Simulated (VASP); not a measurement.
CrOBr: results and run times by method

The system is a periodic cell of composition CrOBr. A run at the r²SCAN+U level (6 atoms, 5×6×2 shifted k mesh) took 16 min in VASP, with 1 MPI rank on an Intel Xeon.

Cell: 6 atoms, space group P1, edges of 3.882, 3.216 and 8.558 Å, angles of 90.8°, 90.9° and 90°, 17.80 Å³ per atom. Single points with forces, stress and populations, computed with VASP 6.6.1. Settings: a 5×6×2 shifted k mesh; spin-polarised.

Method    Basis                       Gap (eV)  Pressure (GPa)  Largest force (eV/Å)  Net moment (μB)  Wall time  Hardware                      Notes
revPBE+U  PAW (Br, Cr_pv, O), 600 eV  2.17      12.7            2.338                 6.00             7.4 min    1 MPI rank, AMD EPYC (Zen 3)  U = 6.43 eV on Cr
r²SCAN+U  PAW (Br, Cr_pv, O), 660 eV  0.90      8.8             2.343                 6.01             16 min     1 MPI rank, Intel Xeon        U = 6.43 eV on Cr; symmetry off; also fields on a grid

No ratio is drawn from the two times, since the runs differ in hardware and settings. The forces show that the atoms are well away from equilibrium. The time of r²SCAN+U includes a first step with PBE, which took 4.3 min.

Each step of the r²SCAN+U run was launched with:
    mpirun -np 1 vasp_std > vasp.out

Each time is the wall time of a single run on a shared host, where other jobs can slow it. Gaps are read on the k mesh, which can miss the band edges. The results hold for the settings shown, and need not be converged.
